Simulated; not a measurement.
# The cost of calculations on CH2BCl

CH2BCl has 5 atoms, and is taken here as neutral and with spin multiplicity 1. A run at the CCSD(T)/def2-TZVPP level (132 basis functions) took 7.5 s, on 2 threads of an Arm Neoverse V2. Every run below took under ten seconds.

Neighbour distances: B–Cl 1.68 Å, B–C 1.38 Å, C–H 1.08 Å. Single points, run with an electronic-structure code. Each run used 2 threads of an Arm Neoverse V2.

| Method | Basis | Energy (hartree) | Correlation energy (hartree) | HOMO–LUMO gap (eV) | Wall time | Notes |
| --- | --- | --- | --- | --- | --- | --- |
| BLYP-D4 | def2-TZVPP (132 functions) | −524.34829 | – | – | 1.1 s |  |
| PBE-D4 | def2-TZVPP (132 functions) | −524.09065 | – | – | 1.0 s |  |
| B97M-V | def2-TZVPP (132 functions) | −524.26833 | – | – | 4.0 s |  |
| r²SCAN-D4 | def2-TZVPP (132 functions) | −524.29934 | – | – | 2.1 s |  |
| B3LYP-D4 | def2-TZVPP (132 functions) | −524.39899 | – | – | 1.2 s |  |
| PBE0-D4 | def2-TZVPP (132 functions) | −524.13552 | – | 5.35 | 1.2 s |  |
| ωB97M-V | def2-TZVPP (132 functions) | −524.31735 | – | – | 4.0 s |  |
| PBE-QIDH | def2-TZVPP (132 functions) | −524.03603 | – | – | 1.9 s | 7 frozen orbitals |
| MP2 | def2-QZVPP (244 functions) | −523.72103 | −0.47727 | – | 5.0 s | 7 frozen orbitals |
| RPA@PBE | def2-TZVPP (132 functions) | −523.94125 | −0.74253 | – | 2.0 s | 7 frozen orbitals |
| CCSD(T) | def2-TZVPP (132 functions) | −523.72351 | −0.49525 | – | 7.5 s | 7 frozen orbitals |

With matching settings and hardware, PBE-QIDH/def2-TZVPP took about 1.9 times as long as PBE-D4/def2-TZVPP, RPA@PBE/def2-TZVPP about 2.0 times and CCSD(T)/def2-TZVPP about 7.5 times. No ratio to PBE-D4/def2-TZVPP is drawn for MP2/def2-QZVPP, since the runs differ in settings.

The CCSD(T)/def2-TZVPP run was launched with `dft run in.yaml --threads 2 --pin off --events-out ev --progress --plain --max-ram 4352MiB`.

Each time is the wall time of a single run on a shared host, where other jobs can slow it. The program was a development build of December 2026, and later builds may differ in speed. Unless noted, its times include a search for a lower state from other starts. Results belong to these settings; their convergence is not shown here.
